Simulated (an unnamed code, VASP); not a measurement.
# The cost of calculations on PtAu2O3

The system is a crystal of composition PtAu2O3. A relaxation of cell and atoms at the r²SCAN+rVV10 level (6 atoms, 10×10×10 k mesh) finished in 2.9 min in the unnamed code, on 2 threads of an AMD EPYC 7R13 (Zen 3).

Starting cell: 6 atoms, space group Immm, edges of 7.478 Å, angles of 157.1°, 151° and 37.3°, 13.13 Å³ per atom. Relaxation of cell and atoms, run with the unnamed code. Further output: fields on a grid. Settings: plane waves to 500 eV with PAW; a 10×10×10 k mesh; no spin polarisation. r²SCAN+rVV10 took 2.9 min on 2 threads of an AMD EPYC 7R13 (Zen 3). Result: relaxed volume 13.11 Å³/atom, no gap.

The cell is the same as at the start above. Single point with forces and stress, computed with VASP 6.6.1. Settings: plane waves to 600 eV with PAW (Au, O, Pt); an 8×8×8 k mesh; no spin polarisation; PBEsol. Result: no gap, pressure 0.4 GPa, largest force 0.107 eV/Å.

The r²SCAN+rVV10 run was launched with `dft run input.yaml --threads 2 --pin off --max-ram 29491MiB --backend cpu --events-out ev --progress --plain --runs-dir out`.

Times are wall-clock times, each measured once on a shared host, where other jobs can slow it. The times of the unnamed code are those of a development build of December 2026. Results belong to these settings; their convergence is not shown here.
